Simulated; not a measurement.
# How long does r²SCAN take for CH4BeGeSi?

CH4BeGeSi has 8 atoms, and is taken here as neutral and with spin multiplicity 1. A run at the r²SCAN-D4/def2-SVP level (93 basis functions) took 1.5 s, on 2 threads of an Arm Neoverse V2. Every run below took under ten seconds.

Neighbour distances include: Ge–C 1.98 Å, Be–Ge 2.48 Å, Si–C 1.77 Å, Be–C 1.96 Å. Single points, computed with an electronic-structure code. Each run used 2 threads of an Arm Neoverse V2.
- r²SCAN-D4 (def2-SVP, 93 functions; no search from other starts): 1.5 s; energy −2421.13580 hartree
- HF (STO-3G, 41 functions): 0.18 s; energy −2391.37556 hartree

No cost ratio is given, since the runs differ in settings.

The r²SCAN-D4/def2-SVP run was launched with `dft run input.yaml --threads 2 --pin off --max-ram 4350MiB --events-out events.jsonl --progress --plain --runs-dir runs`.

Each time is the wall time of a single run on a host shared with other jobs, which makes it rough. The program was a development build of December 2026, and later builds may differ in speed. Unless noted, its times include a search for a lower state from other starts. Results belong to these settings; their convergence is not shown here.
